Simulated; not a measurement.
# How long does r²SCAN take for C4H5BBrN?

C4H5BBrN (SMILES NC1=CBC=C1Br) has 12 atoms, and is taken here as neutral and with spin multiplicity 1. A run at the r²SCAN-D4/def2-SVP level (141 basis functions) finished in 10 s, on 2 threads of an Intel Xeon at 2.5 GHz (Skylake/Cascade Lake). Every run below took under a minute.

Neighbour distances include: C–Br 1.90 Å, C–N 1.34 Å, C–C 1.33 to 1.50 Å, B–C 1.52 to 1.60 Å. Single points, computed with an electronic-structure code. Hardware for each run: 2 threads of an Intel Xeon at 2.5 GHz (Skylake/Cascade Lake).

| Method | Basis | Energy (hartree) | HOMO–LUMO gap (eV) | Wall time | Notes |
| --- | --- | --- | --- | --- | --- |
| r²SCAN-D4 | def2-SVP (141 functions) | −2808.52406 | 1.92 | 10 s | no search from other starts |
| HF | STO-3G (53 functions) | −2775.24561 | – | 3.3 s |  |

No ratio is drawn from the two times, since the runs differ in settings. A busy host probably lengthened the run of HF/STO-3G.

The r²SCAN-D4/def2-SVP run was launched with `dft run input.yaml --threads 2 --pin off --max-ram 5220MiB --events-out events.jsonl --progress --plain --runs-dir runs`.

Each time is the wall time of a single run on a host shared with other jobs, which makes it rough. The program was a development build of December 2026, and later builds may differ in speed. Unless noted, its times include a search for a lower state from other starts. The results hold for the settings shown, and need not be converged.
